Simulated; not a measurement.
# Timings for CrZn16Si15P32: PBEsol and HSE06

The system is a supercell of composition CrZn16Si15P32 with a charge of +1 per cell. A run at the HSE06 level (64 atoms, 1×1×1 shifted k mesh) took 35 s, on one NVIDIA GB200 GPU and 8 threads of an Arm Neoverse V2.

Cell: 64 atoms, edges of 10.705, 10.705 and 10.445 Å, angles of 90°, 18.70 Å³ per atom. Single point with forces, populations and analysis of states, computed with an electronic-structure code. Settings: plane waves to 420 eV with PAW; a 1×1×1 shifted k mesh; spin-polarised; symmetry off. HSE06 took 35 s on one NVIDIA GB200 GPU and 8 threads of an Arm Neoverse V2. Result: largest force 0.810 eV/Å.

At one k point in this cell, the results of HSE06 may be off. The forces show that the atoms are well away from equilibrium.

Starting cell: 64 atoms, edges of 10.705, 10.705 and 10.445 Å, angles of 90°, 18.70 Å³ per atom. Its atoms' positions may differ from those above. Relaxation of the atoms, run with an electronic-structure code. Further output: populations. Settings: plane waves to 420 eV with PAW; a 1×1×1 shifted k mesh; spin-polarised; symmetry off. PBEsol took 9.4 s on one NVIDIA GB200 GPU and 8 threads of an Arm Neoverse V2. Result: gap 0.25 eV, net moment 1.00 μB.

The HSE06 run was launched with `dft run in.yaml --threads 8 --pin off --max-ram 118750MiB --runs-dir r --events-out ev --progress --plain --backend cuda --devices 0, --max-vram 170GiB`.

Times are wall-clock times, each measured once on a host shared with other jobs, which makes it rough. Other jobs may have used the GPU too. The program was a development build of December 2026, and later builds may differ in speed. With spin, its times can include a search for a lower state. Gaps lie between the cell's highest filled and lowest empty level on the k mesh. Results belong to these settings; their convergence is not shown here.
